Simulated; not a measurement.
# The cost of calculations on C5H5F2NO

C5H5F2NO (SMILES N#CC1(F)CCC(F)O1) has 14 atoms, and is taken here as neutral and with spin multiplicity 1. A run at the CCSD(T)/def2-SVP level (151 basis functions) finished in 53 s, on 4 threads of an Arm Neoverse V2.

Neighbour distances include: C–F 1.37 Å, C–O 1.40 Å, C–N 1.16 Å, C–C 1.48 to 1.54 Å. Single points, computed with an electronic-structure code. Each run used 4 threads of an Arm Neoverse V2.
- MP2 (def2-TZVPP, 349 functions; 9 frozen orbitals): 11 s; energy −522.35318 hartree, correlation energy −1.71552 hartree
- CCSD(T) (def2-SVP, 151 functions; 9 frozen orbitals): 53 s; energy −521.46719 hartree, correlation energy −1.44951 hartree

No cost ratio is given, since the runs differ in settings.

Another geometry was used too. Neighbour distances include: C–F 1.37 to 1.38 Å, C–O 1.39 to 1.40 Å, C–N 1.14 Å, C–C 1.46 to 1.55 Å. Single point, run with an electronic-structure code. Settings: def2-SVP (151 functions); no search from other starts. r²SCAN-D4 took 1.9 s on 4 threads of an Arm Neoverse V2. Result: energy −522.51803 hartree.

The CCSD(T)/def2-SVP run was launched with `dft run input.yaml --threads 4 --pin off --max-ram 7830MiB --events-out events.jsonl --progress --plain --runs-dir runs`.

Times are wall-clock times, each measured once on a host shared with other jobs, which makes it rough. The program was a development build of December 2026, and later builds may differ in speed. Unless noted, its times include a search for a lower state from other starts. Results belong to these settings; their convergence is not shown here.
